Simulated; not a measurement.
# C22H61O20Sn12 at 3 levels of theory: results, times and hardware

C22H61O20Sn12 has 115 atoms, and is taken here with a charge of +2 and with spin multiplicity 2. A run at the PBE0-D4/def2-SVP level (1205 basis functions) finished in 26 s, on one NVIDIA H100 GPU and 11 threads of an AMD EPYC 7R13 (Zen 3), building on an earlier run. Every run below took under a minute.

Neighbour distances include: Sn–Sn 3.29 to 3.41 Å, Sn–O 2.08 to 2.21 Å, Sn–C 2.16 to 2.17 Å, C–C 1.52 to 1.53 Å. Single points, run with an electronic-structure code. Settings: def2-SVP (1205 functions); unrestricted; no search from other starts; density fitting; core potential; started from an earlier run. Each one ran with one NVIDIA H100 GPU and 11 threads of an AMD EPYC 7R13 (Zen 3).
- PBE-D4 (also forces): 14 s; energy −4947.28017 hartree
- r²SCAN-D4: 14 s; energy −4949.70415 hartree
- PBE0-D4: 26 s; energy −4947.47918 hartree

No ratio to PBE-D4 is drawn for r²SCAN-D4 or PBE0-D4, since the runs differ in settings.

The PBE0-D4 run was launched with `dft run in.yaml --threads 11 --pin off --events-out ev --progress --plain --max-ram 110592MiB --backend cuda --devices 0, --max-vram 75GiB`.

Times are wall-clock times, each measured once on a host shared with other jobs, which makes it rough. The times of the program are those of a development build of December 2026. Results belong to these settings; their convergence is not shown here.
